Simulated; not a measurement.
# The cost of calculations on C5H10OSi

C5H10OSi (SMILES C#C[Si](C)(C)OC) has 17 atoms, and is taken here as neutral and with spin multiplicity 1. A run at the CCSD(T)/def2-SVP level (152 basis functions) needed 93 s, on 2 threads of an Intel Xeon at 2.5 GHz (Skylake/Cascade Lake).

Neighbour distances include: Si–O 1.67 Å, Si–C 1.85 to 1.88 Å, C–O 1.41 Å, C–C 1.22 Å. Single points, computed with an electronic-structure code. Each run used 2 threads of an Intel Xeon at 2.5 GHz (Skylake/Cascade Lake).

| Method | Basis | Energy (hartree) | Correlation energy (hartree) | Wall time | Notes |
| --- | --- | --- | --- | --- | --- |
| MP2 | def2-TZVPP (368 functions) | −560.27834 | −1.18597 | 47 s | 11 frozen orbitals |
| CCSD(T) | def2-SVP (152 functions) | −559.73445 | −1.06185 | 93 s | 11 frozen orbitals |

No cost ratio is given, since the runs differ in settings.

Another geometry was used too. Neighbour distances include: Si–O 1.63 Å, Si–C 1.87 to 1.91 Å, C–O 1.40 Å, C–C 1.20 Å. Single point, computed with an electronic-structure code. Settings: def2-SVP (152 functions); no search from other starts. r²SCAN-D4 took 5.1 s on 2 threads of an Intel Xeon at 2.5 GHz (Skylake/Cascade Lake). Result: energy −560.77973 hartree, HOMO–LUMO gap 6.27 eV.

The CCSD(T)/def2-SVP run was launched with `dft run input.yaml --threads 2 --pin off --max-ram 5220MiB --events-out events.jsonl --progress --plain --runs-dir runs`.

Times are wall-clock times, each measured once on a host shared with other jobs, which makes it rough. The times of the program are those of a development build of December 2026. Unless noted, its times include a search for a lower state from other starts. The results hold for the settings shown, and need not be converged.
